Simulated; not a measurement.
Timings for Si2N2H8O: PBE, CCSD(T) and more

Si2N2H8O (SMILES N[Si](N)(O)[SiH3]) has 13 atoms, and is taken here as neutral and with spin multiplicity 1. A run at the CCSD(T)/def2-TZVPP level (289 basis functions) needed 3.5 s, on one NVIDIA H100 GPU and 2 threads of an AMD EPYC 7R13 (Zen 3). Every run below took under ten seconds.

Neighbour distances include: Si–Si 2.34 Å, Si–O 1.65 Å, Si–N 1.71 to 1.72 Å, Si–H 1.49 Å. Single points, computed with an electronic-structure code. Each one ran with one NVIDIA H100 GPU and 2 threads of an AMD EPYC 7R13 (Zen 3).

Method     Basis                       Energy (hartree)  Correlation energy (hartree)  HOMO–LUMO gap (eV)  Dipole (D)  Wall time  Notes
PBE-D4     def2-TZVPP (289 functions)  −768.23676        –                             5.61                2.50        2.1 s      also forces
r²SCAN-D4  def2-TZVPP (289 functions)  −768.60170        –                             6.21                2.50        2.3 s      also forces
PBE0-D4    def2-TZVPP (289 functions)  −768.30397        –                             7.72                –           2.0 s
ωB97M-V    def2-TZVPP (289 functions)  −768.63396        –                             11.39               2.47        2.8 s      also forces
ωB97X-V    def2-TZVPP (289 functions)  −768.59840        –                             12.02               –           2.6 s
B2PLYP     def2-TZVPP (289 functions)  −768.37198        –                             –                   –           2.1 s      13 frozen orbitals
MP2        def2-QZVPP (551 functions)  −767.53362        −0.98986                      –                   –           3.1 s      13 frozen orbitals
CCSD(T)    def2-TZVPP (289 functions)  −767.51798        −1.00222                      –                   –           3.5 s      13 frozen orbitals

No ratio to PBE-D4/def2-TZVPP is drawn for the higher levels, because of different settings or a GPU on a shared host.

Another geometry was used too. Neighbour distances include: Si–Si 2.35 Å, Si–O 1.65 Å, Si–N 1.71 Å, Si–H 1.49 Å. Single points, run with an electronic-structure code. Settings: def2-TZVPP (289 functions). Each one ran with 4 threads of an Arm Neoverse V2.

Method     Energy (hartree)  Correlation energy (hartree)  HOMO–LUMO gap (eV)  Wall time  Notes
revPBE-D4  −768.59086        –                             5.36                2.6 s
RPA@PBE    −767.97008        −1.52121                      –                   7.5 s      13 frozen orbitals

On like hardware and at like settings, RPA@PBE took about 2.9 times as long as revPBE-D4.

The CCSD(T)/def2-TZVPP run was launched with:
    dft run in.yaml --threads 2 --pin off --events-out ev --progress --plain --max-ram 31744MiB --backend cuda --devices 0, --max-vram 18GiB

Each time is the wall time of a single run on a host shared with other jobs, which makes it rough. Other jobs may have used the GPU too. The times of the program are those of a development build of December 2026. Unless noted, its times include a search for a lower state from other starts. Results belong to these settings; their convergence is not shown here.
